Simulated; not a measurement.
# The cost of calculations on YNi

The system is a crystal of composition YNi. A relaxation of cell and atoms at the r²SCAN level (8 atoms, 8×12×10 k mesh) needed 25 min, on 2 threads of an Arm Neoverse V1.

Starting cell: 8 atoms, space group Pnma, edges of 7.156, 4.124 and 5.515 Å, angles of 90°, 20.34 Å³ per atom. Relaxations of cell and atoms, run with an electronic-structure code. Further output: fields on a grid. Settings: an 8×12×10 k mesh; no spin polarisation.
- LDA (plane waves to 420 eV with PAW): 19 min on 1 thread of an Arm Neoverse V2; relaxed volume 18.61 Å³/atom, no gap
- PBEsol (plane waves to 420 eV with PAW): 16 min on 1 thread of an Arm Neoverse V2; relaxed volume 19.34 Å³/atom, no gap
- r²SCAN (plane waves to 500 eV with PAW): 25 min on 2 threads of an Arm Neoverse V1; relaxed volume 20.09 Å³/atom, no gap

No ratio to LDA is drawn for r²SCAN, since the runs differ in hardware and settings.

The r²SCAN run was launched with `dft run input.yaml --threads 2 --pin off --max-ram 6144MiB --backend cpu --events-out ev --progress --plain --runs-dir out`.

Times are wall-clock times, each measured once on a host shared with other jobs, which makes it rough. The times of the program are those of a development build of December 2026. Results belong to these settings; their convergence is not shown here.
